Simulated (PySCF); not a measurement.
# What PBE and B3LYP cost for C3H7NOSi

C3H7NOSi (SMILES O=CCC=N[SiH3]) has 13 atoms, and is taken here as neutral and with spin multiplicity 1. An NMR calculation at the B3LYP/pcSseg-1 level (144 basis functions) needed 8.6 s in PySCF, on 1 thread of an Intel Xeon 6975P-C (Granite Rapids).

Neighbour distances include: Si–N 1.75 Å, C–O 1.20 Å, C–N 1.26 Å, C–C 1.51 Å. NMR calculations, run with PySCF 2.14.0 (with in-house routines). Settings: pcSseg-1 (144 functions); density fitting. Each run used 1 thread of an Intel Xeon 6975P-C (Granite Rapids).

| Method | Mean C shielding (ppm) | Mean H shielding (ppm) | HOMO–LUMO gap (eV) | Wall time |
| --- | --- | --- | --- | --- |
| KT2 | 49.8 | 25.43 | 3.28 | 13 s |
| PBE | 38.6 | 25.30 | 3.11 | 13 s |
| B3LYP | 36.4 | 25.70 | 5.11 | 8.6 s |

With matching settings and hardware, B3LYP took about 0.65 times as long as PBE. A ratio under one can come from fewer iterations or a quieter host.

Each time is the wall time of a single run on a host shared with other jobs, which makes it rough. Results belong to these settings; their convergence is not shown here.
